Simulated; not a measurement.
Timings for CH8AlNSi2: PBE, CCSD(T) and more

CH8AlNSi2 (SMILES C=[N][Al]([SiH3])[SiH3]) has 13 atoms, and is taken here as neutral and with spin multiplicity 1. A run at the CCSD(T)/def2-TZVPP level (300 basis functions) took 3.4 min, on 4 threads of an Arm Neoverse V2.

Neighbour distances include: Al–Si 2.45 Å, Al–N 1.75 Å, C–N 1.24 Å, Si–H 1.49 Å. Single points, run with an electronic-structure code. Each one ran with 4 threads of an Arm Neoverse V2.

Method     Basis                       Energy (hartree)  Correlation energy (hartree)  HOMO–LUMO gap (eV)  Dipole (D)  Wall time  Notes
PBE-D4     def2-TZVPP (300 functions)  −918.57957        –                             3.49                1.87        3.0 s      also forces
r²SCAN-D4  def2-TZVPP (300 functions)  −918.99846        –                             3.89                1.94        6.0 s      also forces
B3LYP-D4   def2-TZVPP (300 functions)  −919.22786        –                             5.10                1.89        6.5 s      also forces
PBE0-D4    def2-TZVPP (300 functions)  −918.66658        –                             5.44                –           3.8 s
ωB97X-V    def2-TZVPP (300 functions)  −918.97238        –                             9.63                –           10 s
B2PLYP     def2-TZVPP (300 functions)  −918.69100        –                             –                   –           7.0 s      17 frozen orbitals
MP2        def2-QZVPP (564 functions)  −917.58102        −0.73459                      –                   –           27 s       17 frozen orbitals
CCSD(T)    def2-TZVPP (300 functions)  −917.60506        −0.78760                      –                   –           3.4 min    17 frozen orbitals

On like hardware and at like settings, r²SCAN-D4/def2-TZVPP took about 2.0 times as long as PBE-D4/def2-TZVPP, and B3LYP-D4/def2-TZVPP about 2.2 times. No ratio to PBE-D4/def2-TZVPP is drawn for the other higher levels, since the runs differ in settings.

The CCSD(T)/def2-TZVPP run was launched with:
    dft run in.yaml --threads 4 --pin off --events-out ev --progress --plain --max-ram 10444MiB

Times are wall-clock times, each measured once on a shared host, where other jobs can slow it. The program was a development build of December 2026, and later builds may differ in speed. Unless noted, its times include a search for a lower state from other starts. Results belong to these settings; their convergence is not shown here.
